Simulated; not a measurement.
# How long does CCSD(T) take for ZnNH3S?

ZnNH3S (SMILES [NH2][Zn][SH]) has 6 atoms, and is taken here as neutral and with spin multiplicity 1. A run at the CCSD(T)/def2-TZVPP level (179 basis functions) took 22 s, on 4 threads of an Arm Neoverse V2.

Neighbour distances: Zn–S 2.16 Å, Zn–N 1.81 Å, S–H 1.34 Å, N–H 1.01 Å. Single points, run with an electronic-structure code. Hardware for each run: 4 threads of an Arm Neoverse V2.

| Method | Basis | Energy (hartree) | Correlation energy (hartree) | HOMO–LUMO gap (eV) | Dipole (D) | Wall time | Notes |
| --- | --- | --- | --- | --- | --- | --- | --- |
| LDA | def2-TZVPP (179 functions) | −2229.50258 | – | 4.33 | – | 0.55 s |  |
| revPBE-D4 | def2-TZVPP (179 functions) | −2234.02873 | – | 4.34 | – | 1.0 s |  |
| B97M-V | def2-TZVPP (179 functions) | −2233.75837 | – | 4.69 | – | 4.3 s |  |
| r²SCAN-D4 | def2-TZVPP (179 functions) | −2234.15711 | – | 4.94 | 2.07 | 2.7 s | also forces |
| HSE06-D4 | def2-TZVPP (179 functions) | −2233.76559 | – | 5.70 | – | 1.6 s |  |
| PBE0-D4 | def2-TZVPP (179 functions) | −2233.77765 | – | 6.46 | – | 1.4 s |  |
| ωB97X-V | def2-TZVPP (179 functions) | −2233.97902 | – | 10.75 | – | 3.8 s |  |
| B2PLYP | def2-TZVPP (179 functions) | −2233.77749 | – | – | – | 2.4 s | 15 frozen orbitals |
| MP2 | def2-QZVPP (317 functions) | −2232.64156 | −0.97623 | – | – | 6.0 s | 15 frozen orbitals |
| RPA@PBE | def2-TZVPP (179 functions) | −2232.83576 | −1.28933 | – | – | 2.0 s | 15 frozen orbitals |
| CCSD(T) | def2-TZVPP (179 functions) | −2232.52449 | −0.91590 | – | – | 22 s | 15 frozen orbitals |

With matching settings and hardware, B2PLYP/def2-TZVPP took about 2.4 times as long as revPBE-D4/def2-TZVPP, RPA@PBE/def2-TZVPP about 2.0 times and CCSD(T)/def2-TZVPP about 22 times. No ratio to revPBE-D4/def2-TZVPP is drawn for r²SCAN-D4/def2-TZVPP or MP2/def2-QZVPP, since the runs differ in settings.

The CCSD(T)/def2-TZVPP run was launched with `dft run in.yaml --threads 4 --pin off --events-out ev --progress --plain --max-ram 10444MiB`.

Times are wall-clock times, each measured once on a host shared with other jobs, which makes it rough. The program was a development build of December 2026, and later builds may differ in speed. Unless noted, its times include a search for a lower state from other starts. Results belong to these settings; their convergence is not shown here.
